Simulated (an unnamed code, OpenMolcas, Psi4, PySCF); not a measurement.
# RbLi at 19 levels of theory: results, times and hardware

RbLi has 2 atoms, and is taken here with a charge of +1 and with spin multiplicity 2. A run at the full CI/STO-3G level (27 basis functions) needed 6.6 s in the unnamed code, on 1 thread of an Arm Neoverse V1.

Neighbour distances: Rb–Li 3.55 Å. Single points, run with the unnamed code. Settings: unrestricted.

| Method | Basis | Energy (hartree) | Correlation energy (hartree) | Wall time | Hardware | Notes |
| --- | --- | --- | --- | --- | --- | --- |
| PBE | STO-3G (27 functions) | −2915.90663 | – | 3.3 s | 1 thread, Arm Neoverse V1 |  |
| SVWN5 | STO-3G (27 functions) | −2912.25498 | – | 1.8 s | 1 thread, Arm Neoverse V1 |  |
| r²SCAN | STO-3G (27 functions) | −2916.47472 | – | 9.9 s | 1 thread, Arm Neoverse V1 |  |
| HF | STO-3G (27 functions) | −2914.97201 | – | 0.24 s | 1 thread, Arm Neoverse V1 |  |
| B3LYP | STO-3G (27 functions) | −2916.40830 | – | 4.8 s | 1 thread, Arm Neoverse V1 |  |
| HSE06 | STO-3G (27 functions) | −2916.14742 | – | 6.0 s | 1 thread, Arm Neoverse V1 |  |
| PBE0 | STO-3G (27 functions) | −2916.14619 | – | 5.1 s | 1 thread, Arm Neoverse V1 |  |
| B2PLYP | STO-3G (27 functions) | −2916.06972 | – | 3.6 s | 1 thread, Arm Neoverse V1 | 14 frozen orbitals |
| MP2 | STO-3G (27 functions) | −2914.98864 | −0.01664 | 0.26 s | 1 thread, Arm Neoverse V1 | 14 frozen orbitals |
| RPA@PBE | STO-3G (27 functions) | −2915.00538 | −0.04110 | 3.6 s | 1 thread, Arm Neoverse V1 | 14 frozen orbitals |
| CCSD(T) | STO-3G (27 functions) | −2914.99174 | −0.01973 | 0.50 s | 1 thread, Arm Neoverse V1 | 14 frozen orbitals |
| CCSD(T) | def2-TZVPP (59 functions) | −31.24090 | −0.13663 | 2.7 s | 1 thread, Arm Neoverse V2 | no frozen orbitals; core potential |
| CCSDT | STO-3G (27 functions) | −2914.99177 | −0.01976 | 1.6 s | 1 thread, Arm Neoverse V1 | 14 frozen orbitals |
| CCSDT(Q) | STO-3G (27 functions) | −2914.99175 | −0.01974 | 3.6 s | 1 thread, Arm Neoverse V1 | 14 frozen orbitals |
| CCSDTQ | STO-3G (27 functions) | −2914.99175 | −0.01974 | 52 s | 1 thread, Arm Neoverse V1 | 14 frozen orbitals |
| full CI | STO-3G (27 functions) | −2914.99175 | – | 6.6 s | 1 thread, Arm Neoverse V1 | 14 frozen orbitals |

No ratio to PBE/STO-3G is drawn for the higher levels, because of different hardware or settings or searches for a lower state.

The geometry is the same as above. Single points, computed with Psi4 1.11. Settings: def2-TZVPP (59 functions); unrestricted; core potential. Each one ran with 1 thread of an Intel Xeon at 2.5 GHz (Skylake/Cascade Lake).

| Method | Energy (hartree) | Correlation energy (hartree) | Notes |
| --- | --- | --- | --- |
| revPBE | −31.45439 | – | also forces |
| r²SCAN | −31.43935 | – | also forces |
| HF | −31.10428 | – | also forces |
| CAM-B3LYP | −31.38922 | – | also forces |
| B2PLYP | −31.34708 | – | no frozen orbitals; density fitting for correlation |
| MP2 | −31.22434 | −0.12006 | no frozen orbitals |
| MP3 | −31.23747 | −0.13319 | no frozen orbitals |
| CCSD(T) | −31.24090 | −0.13663 | no frozen orbitals |

MP2 gives 88 % of the correlation energy of CCSD(T).

The geometry is the same as above. Single points, computed with PySCF 2.14.0. Settings: STO-3G (27 functions); unrestricted.

| Method | Energy (hartree) | Correlation energy (hartree) | Notes |
| --- | --- | --- | --- |
| PBE | −2915.90663 | – |  |
| r²SCAN | −2916.47486 | – |  |
| HF | −2914.97201 | – |  |
| B3LYP | −2916.40830 | – |  |
| B2PLYP | −2916.06973 | – | 14 frozen orbitals |
| MP2 | −2914.98864 | −0.01664 | 14 frozen orbitals |
| CISD | −2914.99138 | −0.01937 | 14 frozen orbitals |
| CCSD(T) | −2914.99174 | −0.01973 | 14 frozen orbitals |
| CCSDT | −2914.99177 | −0.01976 | 14 frozen orbitals |

No ratio to PBE is drawn for the higher levels, because of a very short run.

The geometry is the same as above. Single points, run with OpenMolcas 26.06. Settings: def2-TZVPP (59 functions); core potential. Each one ran with 1 thread of an Arm Neoverse V1.

| Method | Energy (hartree) | Notes |
| --- | --- | --- |
| PBE | −31.40151 | unrestricted |
| r²SCAN | −31.43933 | unrestricted |
| HF | −31.10428 | unrestricted |
| PBE0 | −31.40820 | unrestricted |
| CCSD(T) | −31.24090 | restricted open-shell |

The full CI/STO-3G run was launched with `dft run molecule.yaml --threads 1 --pin off --max-ram 3480MiB --events-out events.jsonl --progress --plain --runs-dir runs`.

Each time is the wall time of a single run on a shared host, where other jobs can slow it. The unnamed code was a development build of December 2026, and later builds may differ in speed. Unless noted, its times include a search for a lower state from other starts. Results belong to these settings; their convergence is not shown here.
